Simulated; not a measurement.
# Si43H56: results and run times by method

Si43H56 has 99 atoms, and is taken here as neutral and with spin multiplicity 3, which need not be its ground state. A run at the PBE0-D4/def2-SVP level (1054 basis functions) needed 40 s, on one NVIDIA H100 GPU and 11 threads of an AMD EPYC 7R13 (Zen 3). Every run below took under a minute.

Neighbour distances: Si–Si 2.35 to 2.36 Å, Si–H 1.50 to 1.51 Å. Single points, computed with an electronic-structure code. Settings: def2-SVP (1054 functions); unrestricted; no search from other starts; density fitting. Hardware for each run: one NVIDIA H100 GPU and 11 threads of an AMD EPYC 7R13 (Zen 3).

| Method | Energy (hartree) | Wall time | Notes |
| --- | --- | --- | --- |
| PBE-D4 | −12472.22779 | 20 s | started from an earlier run |
| PBE0-D4 | −12473.48044 | 40 s |  |

No ratio is drawn from the two times, since the runs differ in settings.

The PBE0-D4 run was launched with `dft run in.yaml --threads 11 --pin off --events-out ev --progress --plain --max-ram 174080MiB --backend cuda --devices 0, --max-vram 75GiB`.

Times are wall-clock times, each measured once on a host shared with other jobs, which makes it rough. The program was a development build of December 2026, and later builds may differ in speed. The results hold for the settings shown, and need not be converged.
